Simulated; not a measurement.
# What PBE and RPA@PBE cost for TiSiH2

TiSiH2 has 4 atoms, and is taken here as neutral and with spin multiplicity 7, which need not be its ground state. A run at the RPA@PBE/def2-SVP level (59 basis functions) finished in 26 s, on 1 thread of an Arm Neoverse V1.

Neighbour distances: Ti–Si 2.49 Å, Ti–H 1.74 Å. Single points, run with an electronic-structure code. Each one ran with 1 thread of an Arm Neoverse V1.

| Method | Basis | Energy (hartree) | Correlation energy (hartree) | Dipole (D) | Wall time | Notes |
| --- | --- | --- | --- | --- | --- | --- |
| PBE | def2-SVP (59 functions) | −1139.30065 | – | – | 29 s | unrestricted |
| r²SCAN | def2-SVP (59 functions) | −1139.62346 | – | 1.88 | 74 s | unrestricted; also forces |
| HF | def2-SVP (59 functions) | −1138.11339 | – | – | 7.0 s | unrestricted |
| B3LYP | def2-SVP (59 functions) | −1139.70955 | – | – | 7.5 s | unrestricted |
| BHLYP | def2-SVP (59 functions) | −1139.64114 | – | – | 7.5 s | unrestricted |
| r²SCAN0 | def2-SVP (59 functions) | −1139.59588 | – | – | 26 s | unrestricted |
| B2PLYP | def2-SVP (59 functions) | −1139.27448 | – | – | 9.0 s | 14 frozen orbitals; unrestricted |
| MP2 | def2-mTZVP (61 functions) | −1138.40029 | −0.09163 | – | 26 s | 14 frozen orbitals; restricted open-shell; also forces |
| RPA@PBE | def2-SVP (59 functions) | −1138.38554 | −0.34416 | – | 26 s | 14 frozen orbitals; unrestricted |

No ratio to PBE/def2-SVP is drawn for the higher levels, because of different settings or searches for a lower state.

The RPA@PBE/def2-SVP run was launched with `dft run in.yaml --threads 1 --pin off --events-out ev --progress --plain --max-ram 2393MiB`.

Each time is the wall time of a single run on a shared host, where other jobs can slow it. The times of the program are those of a development build of December 2026. Unless noted, its times include a search for a lower state from other starts. Results belong to these settings; their convergence is not shown here.
